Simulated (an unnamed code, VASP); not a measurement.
# LuAl3Sb4 at 2 levels of theory: results, times and hardware

The system is a crystal of composition LuAl3Sb4. A relaxation of cell and atoms at the r²SCAN+rVV10 level (8 atoms, 4×4×6 k mesh) needed 52 s in the unnamed code, on 4 threads of an Arm Neoverse V2.

Starting cell: 8 atoms, space group Cmmm, edges of 7.126, 7.126 and 4.019 Å, angles of 90°, 90° and 108.2°, 24.23 Å³ per atom. Relaxation of cell and atoms, run with the unnamed code. Settings: plane waves to 500 eV with PAW; a 4×4×6 k mesh; no spin polarisation. r²SCAN+rVV10 took 52 s on 4 threads of an Arm Neoverse V2. Result: relaxed volume 24.55 Å³/atom, no gap.

The cell is the same as at the start above. Single point with forces and stress, run with VASP 6.6.1. Settings: plane waves to 520 eV with PAW (Al, Lu, Sb); a 4×4×6 k mesh; no spin polarisation; PBEsol with 1 MPI rank on an AMD EPYC 7R43 (Zen 3). Result: no gap, pressure 0.3 GPa.

A busy host probably lengthened the run of PBEsol.

The r²SCAN+rVV10 run was launched with `dft run input.yaml --threads 4 --pin off --max-ram 4608MiB --backend cpu --events-out ev --progress --plain --runs-dir out`.

Each time is the wall time of a single run on a shared host, where other jobs can slow it. The times of the unnamed code are those of a development build of December 2026. Results belong to these settings; their convergence is not shown here.
